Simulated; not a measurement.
# How long does r²SCAN take for C3H2F4O2?

C3H2F4O2 (SMILES FC(F)(F)OC1(F)CO1) has 11 atoms, and is taken here as neutral and with spin multiplicity 1. A run at the r²SCAN-D4/def2-SVP level (136 basis functions) took 0.84 s, on 4 threads of an Intel Xeon 6975P-C (Granite Rapids). Every run below took under ten seconds.

Neighbour distances: C–F 1.32 to 1.35 Å, C–O 1.34 to 1.42 Å, C–C 1.46 Å, C–H 1.08 Å. Single points, computed with an electronic-structure code. Each one ran with 4 threads of an Intel Xeon 6975P-C (Granite Rapids).
- r²SCAN-D4 (def2-SVP, 136 functions; no search from other starts): 0.84 s; energy −664.50271 hartree
- HF (STO-3G, 47 functions): 0.14 s; energy −653.19410 hartree

No cost ratio is given, since the runs differ in settings.

The r²SCAN-D4/def2-SVP run was launched with `dft run input.yaml --threads 4 --pin off --max-ram 7830MiB --events-out events.jsonl --progress --plain --runs-dir runs`.

Each time is the wall time of a single run on a shared host, where other jobs can slow it. The program was a development build of December 2026, and later builds may differ in speed. Unless noted, its times include a search for a lower state from other starts. Results belong to these settings; their convergence is not shown here.
